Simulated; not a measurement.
# Timings for CH4AlN: PBE, CCSD(T) and more

CH4AlN has 7 atoms, and is taken here as neutral and with spin multiplicity 1. A run at the CCSD(T)/def2-TZVPP level (160 basis functions) needed 5.5 s, on 4 threads of an Intel Xeon Platinum 8488C (Sapphire Rapids). Every run below took under ten seconds.

Neighbour distances: Al–N 1.61 Å, Al–C 1.93 Å, N–H 1.00 Å, C–H 1.09 Å. The geometry need not be a minimum. Single points, run with an electronic-structure code. Each one ran with 4 threads of an Intel Xeon Platinum 8488C (Sapphire Rapids).

| Method | Basis | Energy (hartree) | Correlation energy (hartree) | HOMO–LUMO gap (eV) | Wall time | Notes |
| --- | --- | --- | --- | --- | --- | --- |
| LDA | def2-TZVPP (160 functions) | −335.82072 | – | – | 0.40 s |  |
| PBE-D4 | def2-TZVPP (160 functions) | −337.45030 | – | – | 0.60 s |  |
| B97M-V | def2-TZVPP (160 functions) | −337.63579 | – | – | 1.7 s |  |
| r²SCAN-D4 | def2-TZVPP (160 functions) | −337.62220 | – | – | 1.0 s |  |
| B3LYP-D4 | def2-TZVPP (160 functions) | −337.74022 | – | – | 0.75 s |  |
| PBE0-D4 | def2-TZVPP (160 functions) | −337.47576 | – | 4.98 | 0.85 s |  |
| ωB97M-V | def2-TZVPP (160 functions) | −337.64378 | – | – | 1.8 s |  |
| PBE-QIDH | def2-TZVPP (160 functions) | −337.37032 | – | – | 1.2 s | 7 frozen orbitals |
| MP2 | def2-QZVPP (304 functions) | −337.07635 | −0.50041 | – | 3.7 s | 7 frozen orbitals |
| RPA@PBE | def2-TZVPP (160 functions) | −337.30242 | −0.77182 | – | 1.4 s | 7 frozen orbitals |
| CCSD(T) | def2-TZVPP (160 functions) | −337.07317 | −0.50933 | – | 5.5 s | 7 frozen orbitals |

At the same numerical settings on the same kind of machine, PBE-QIDH/def2-TZVPP took about 0.73 times as long as B97M-V/def2-TZVPP, RPA@PBE/def2-TZVPP about 0.85 times and CCSD(T)/def2-TZVPP about 3.2 times. A ratio under one can come from fewer iterations or a quieter host. No ratio to B97M-V/def2-TZVPP is drawn for B3LYP-D4/def2-TZVPP, PBE0-D4/def2-TZVPP or MP2/def2-QZVPP, because of different settings or a very short run.

The CCSD(T)/def2-TZVPP run was launched with `dft run in.yaml --threads 4 --pin off --events-out ev --progress --plain --max-ram 9574MiB`.

Each time is the wall time of a single run on a shared host, where other jobs can slow it. The program was a development build of December 2026, and later builds may differ in speed. Unless noted, its times include a search for a lower state from other starts. Results belong to these settings; their convergence is not shown here.
